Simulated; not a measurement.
# Timings for ZrRuSi: PBE, r²SCAN and more

The system is a crystal of composition ZrRuSi. A relaxation of cell and atoms at the r²SCAN level (9 atoms, 6×6×9 k mesh) finished in 67 s, on 4 threads of an Intel Xeon Platinum 8375C (Ice Lake). Every run below took under five minutes.

Starting cell: 9 atoms, space group P-62m, edges of 6.684, 6.684 and 3.672 Å, angles of 90°, 90° and 120°, 15.78 Å³ per atom. Relaxations of cell and atoms, run with an electronic-structure code. Settings: a 6×6×9 k mesh; no spin polarisation. Hardware for each run: 4 threads of an Intel Xeon Platinum 8375C (Ice Lake).

| Method | Basis | Relaxed volume (Å³/atom) | Gap (eV) | Wall time |
| --- | --- | --- | --- | --- |
| LDA | PAW (an earlier set), 420 eV | 15.29 | none | 44 s |
| PBE | PAW (an earlier set), 420 eV | 16.04 | none | 37 s |
| r²SCAN | PAW (an earlier set), 500 eV | 15.88 | none | 67 s |

No ratio to PBE is drawn for r²SCAN, since the runs differ in settings.

The r²SCAN run was launched with `dft run input.yaml --threads 4 --pin off --max-ram 10240MiB --backend cpu --events-out ev --progress --plain --runs-dir out`.

Times are wall-clock times, each measured once on a shared host, where other jobs can slow it. The program was a development build of December 2026, and later builds may differ in speed. The results hold for the settings shown, and need not be converged.
